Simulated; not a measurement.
# Na3Ag at 2 levels of theory: results, times and hardware

The system is a crystal of composition Na3Ag. A relaxation of cell and atoms at the r²SCAN level (8 atoms, 8×8×8 k mesh) needed 8.3 min, on 1 thread of an Intel Xeon 6975P-C (Granite Rapids). Every run below took under ten minutes.

Starting cell: 8 atoms, space group P4/mmm, edges of 6.888 Å, angles of 109.5°, 31.44 Å³ per atom. Relaxation of cell and atoms, computed with an electronic-structure code. Settings: plane waves to 500 eV with PAW; an 8×8×8 k mesh; no spin polarisation. r²SCAN took 8.3 min on 1 thread of an Intel Xeon 6975P-C (Granite Rapids). Result: relaxed volume 27.08 Å³/atom, no gap.

Starting cell: 8 atoms, space group P4/mmm, edges of 6.878 Å, angles of 109.5°, 31.31 Å³ per atom. Relaxation of cell and atoms, run with an electronic-structure code. Settings: plane waves to 420 eV with PAW; an 8×8×8 k mesh; no spin polarisation. PBE took 8.0 min on 1 thread of an Arm Neoverse V1. Result: relaxed volume 27.77 Å³/atom, no gap.

The r²SCAN run was launched with `dft run input.yaml --threads 1 --pin off --max-ram 2560MiB --backend cpu --events-out ev --progress --plain --runs-dir out`.

Each time is the wall time of a single run on a shared host, where other jobs can slow it. The times of the program are those of a development build of December 2026. Results belong to these settings; their convergence is not shown here.
